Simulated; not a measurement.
# What r²SCAN and CCSD(T) cost for GeSi2NH8F

GeSi2NH8F (SMILES F[SiH]([GeH3])N[SiH3]) has 13 atoms, and is taken here as neutral and with spin multiplicity 1. A run at the CCSD(T)/def2-SVP level (136 basis functions) needed 14 s, on 2 threads of an Intel Xeon 6975P-C (Granite Rapids).

Neighbour distances include: Ge–Si 2.38 Å, Si–F 1.64 Å, Si–N 1.73 to 1.75 Å, Ge–H 1.54 Å. Single points, run with an electronic-structure code. Each run used 2 threads of an Intel Xeon 6975P-C (Granite Rapids).

| Method | Basis | Energy (hartree) | Correlation energy (hartree) | Wall time | Notes |
| --- | --- | --- | --- | --- | --- |
| MP2 | def2-TZVPP (306 functions) | −2812.96581 | −0.97391 | 10 s | 21 frozen orbitals |
| CCSD(T) | def2-SVP (136 functions) | −2812.17661 | −0.86071 | 14 s | 21 frozen orbitals |

No cost ratio is given, since the runs differ in settings.

Another geometry was used too. Neighbour distances include: Ge–Si 2.33 Å, Si–F 1.61 Å, Si–N 1.72 to 1.74 Å, Ge–H 1.50 Å. Single point, run with an electronic-structure code. Settings: def2-SVP (136 functions); no search from other starts. r²SCAN-D4 took 2.2 s on 2 threads of an Intel Xeon 6975P-C (Granite Rapids). Result: energy −2814.78632 hartree, HOMO–LUMO gap 5.73 eV.

The CCSD(T)/def2-SVP run was launched with `dft run input.yaml --threads 2 --pin off --max-ram 5220MiB --events-out events.jsonl --progress --plain --runs-dir runs`.

Each time is the wall time of a single run on a shared host, where other jobs can slow it. The times of the program are those of a development build of December 2026. Unless noted, its times include a search for a lower state from other starts. The results hold for the settings shown, and need not be converged.
